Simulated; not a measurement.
CF2SiTe at 2 levels of theory: results, times and hardware

CF2SiTe (SMILES F[Si]C(F)=[Te]) has 5 atoms, and is taken here as neutral and with spin multiplicity 1. A run at the r²SCAN-D4/def2-SVP level (86 basis functions) needed 3.6 s, on 1 thread of an Arm Neoverse V2.

Neighbour distances: C–Te 1.99 Å, Si–F 1.64 Å, Si–C 1.88 Å, C–F 1.35 Å. Single points, computed with an electronic-structure code. Hardware for each run: 1 thread of an Arm Neoverse V2.

Method     Basis                    Energy (hartree)  HOMO–LUMO gap (eV)  Wall time  Notes
r²SCAN-D4  def2-SVP (86 functions)  −794.96039        1.21                3.6 s      no search from other starts; core potential
HF         STO-3G (51 functions)    −7066.14412       –                   0.92 s

No ratio is drawn from the two times, since the runs differ in settings.

The r²SCAN-D4/def2-SVP run was launched with:
    dft run input.yaml --threads 1 --pin off --max-ram 2610MiB --events-out events.jsonl --progress --plain --runs-dir runs

Times are wall-clock times, each measured once on a host shared with other jobs, which makes it rough. The program was a development build of December 2026, and later builds may differ in speed. Unless noted, its times include a search for a lower state from other starts. The results hold for the settings shown, and need not be converged.
